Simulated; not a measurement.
What HF and r²SCAN cost for C6H7BO

C6H7BO (SMILES BC1=CCC=C1C=O) has 15 atoms, and is taken here as neutral and with spin multiplicity 1. A run at the r²SCAN-D4/def2-SVP level (147 basis functions) needed 4.2 s, on 2 threads of an Arm Neoverse V1. Every run below took under ten seconds.

Neighbour distances include: C–O 1.20 Å, C–C 1.35 to 1.49 Å, B–C 1.54 Å, C–H 1.08 to 1.11 Å. Single points, computed with an electronic-structure code. Each run used 2 threads of an Arm Neoverse V1.

Method     Basis                     Energy (hartree)  HOMO–LUMO gap (eV)  Wall time  Notes
r²SCAN-D4  def2-SVP (147 functions)  −332.41917        3.01                4.2 s      no search from other starts
HF         STO-3G (47 functions)     −326.63281        –                   0.34 s

No ratio is drawn from the two times, since the runs differ in settings.

The r²SCAN-D4/def2-SVP run was launched with:
    dft run input.yaml --threads 2 --pin off --max-ram 5220MiB --events-out events.jsonl --progress --plain --runs-dir runs

Each time is the wall time of a single run on a host shared with other jobs, which makes it rough. The times of the program are those of a development build of December 2026. Unless noted, its times include a search for a lower state from other starts. Results belong to these settings; their convergence is not shown here.
